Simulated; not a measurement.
# The cost of calculations on C2H7ClGe

C2H7ClGe has 11 atoms, and is taken here with a charge of +1 and with spin multiplicity 2. A run at the PBE0-D4/def2-TZVP level (189 basis functions) took 21 s, on 2 threads of an Arm Neoverse V1, building on an earlier run.

Neighbour distances: Ge–Cl 2.18 Å, Ge–C 1.94 Å, Ge–H 1.54 Å, C–H 1.10 Å. Single points, run with an electronic-structure code. Settings: def2-TZVP (189 functions); unrestricted; no search from other starts; started from an earlier run. Each run used 2 threads of an Arm Neoverse V1.
- PBE-D4: 8.5 s; energy −2616.74886 hartree
- r²SCAN-D4: 29 s; energy −2617.27202 hartree
- PBE0-D4: 21 s; energy −2616.84625 hartree

No ratio to PBE-D4 is drawn for r²SCAN-D4 or PBE0-D4, because of a start from an earlier run.

The PBE0-D4 run was launched with `dft run in.yaml --threads 2 --pin off --events-out ev --progress --plain --max-ram 4352MiB`.

Each time is the wall time of a single run on a shared host, where other jobs can slow it. The program was a development build of December 2026, and later builds may differ in speed. Results belong to these settings; their convergence is not shown here.
